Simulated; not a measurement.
# C2HGeSn at 4 levels of theory: results, times and hardware

C2HGeSn (SMILES [CH]1=[C]2[Sn]=[Ge]12) has 5 atoms, and is taken here as neutral and with spin multiplicity 2. A run at the CCSD(T)/def2-SVP level (91 basis functions) took 20 s, on 2 threads of an Intel Xeon 6975P-C (Granite Rapids). Every run below took under a minute.

Neighbour distances include: Sn–Ge 2.77 Å, Sn–C 2.18 Å, Ge–C 2.06 to 2.16 Å, C–C 1.31 Å. Single points, computed with an electronic-structure code. Settings: unrestricted; core potential. Each run used 2 threads of an Intel Xeon 6975P-C (Granite Rapids).

| Method | Basis | Energy (hartree) | Correlation energy (hartree) | Dipole (D) | Wall time | Notes |
| --- | --- | --- | --- | --- | --- | --- |
| PBE0 | def2-TZVPD (193 functions) | −2367.72383 | – | 0.89 | 11 s | also forces |
| MP2 | def2-TZVPP (174 functions) | −2365.81950 | −0.83154 | – | 19 s | 15 frozen orbitals |
| CCSD(T) | def2-SVP (91 functions) | −2365.21777 | −0.59118 | – | 20 s | 15 frozen orbitals |

No ratio to PBE0/def2-TZVPD is drawn for MP2/def2-TZVPP or CCSD(T)/def2-SVP, since the runs differ in settings.

Another geometry was used too. Neighbour distances include: Sn–Ge 2.65 Å, Sn–C 2.14 Å, Ge–C 2.16 to 2.21 Å, C–C 1.26 Å. Single point, computed with an electronic-structure code. Settings: def2-SVP (91 functions); unrestricted; no search from other starts; core potential. r²SCAN-D4 took 2.4 s on 2 threads of an Intel Xeon 6975P-C (Granite Rapids). Result: energy −2367.74759 hartree.

The CCSD(T)/def2-SVP run was launched with `dft run input.yaml --threads 2 --pin off --max-ram 4350MiB --events-out events.jsonl --progress --plain --runs-dir runs`.

Each time is the wall time of a single run on a host shared with other jobs, which makes it rough. The program was a development build of December 2026, and later builds may differ in speed. Unless noted, its times include a search for a lower state from other starts. Results belong to these settings; their convergence is not shown here.
